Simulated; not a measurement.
# What PBE and CCSD(T) cost for C2H4AlN

C2H4AlN has 8 atoms, and is taken here with a charge of +1 and with spin multiplicity 2. A run at the CCSD(T)/def2-TZVPP level (191 basis functions) needed 12 min, on 2 threads of an Arm Neoverse V2.

Neighbour distances include: Al–N 1.77 Å, C–N 1.20 Å, C–C 1.31 Å, Al–H 1.58 Å. Single points, computed with an electronic-structure code. Settings: unrestricted. Hardware for each run: 2 threads of an Arm Neoverse V2.

| Method | Basis | Energy (hartree) | Correlation energy (hartree) | Wall time | Notes |
| --- | --- | --- | --- | --- | --- |
| PBE-D4 | def2-TZVPP (191 functions) | −375.22487 | – | 4.6 s |  |
| r²SCAN-D4 | def2-TZVPP (191 functions) | −375.42816 | – | 8.5 s |  |
| B3LYP-D4 | def2-TZVPP (191 functions) | −375.56699 | – | 4.0 s |  |
| PBE0-D4 | def2-TZVPP (191 functions) | −375.25404 | – | 4.1 s |  |
| ωB97M-V | def2-TZVPP (191 functions) | −375.45498 | – | 13 s |  |
| B2PLYP | def2-TZVPP (191 functions) | −375.30376 | – | 12 s | 8 frozen orbitals |
| MP2 | def2-QZVPP (361 functions) | −374.79217 | −0.56103 | 41 s | 8 frozen orbitals |
| CCSD(T) | def2-TZVPP (191 functions) | −374.81021 | −0.59205 | 12 min | 8 frozen orbitals |

No ratio to PBE-D4/def2-TZVPP is drawn for the higher levels, because of different settings or searches for a lower state.

The CCSD(T)/def2-TZVPP run was launched with `dft run in.yaml --threads 2 --pin off --events-out ev --progress --plain --max-ram 4352MiB`.

Times are wall-clock times, each measured once on a host shared with other jobs, which makes it rough. The program was a development build of December 2026, and later builds may differ in speed. Unless noted, its times include a search for a lower state from other starts. Results belong to these settings; their convergence is not shown here.
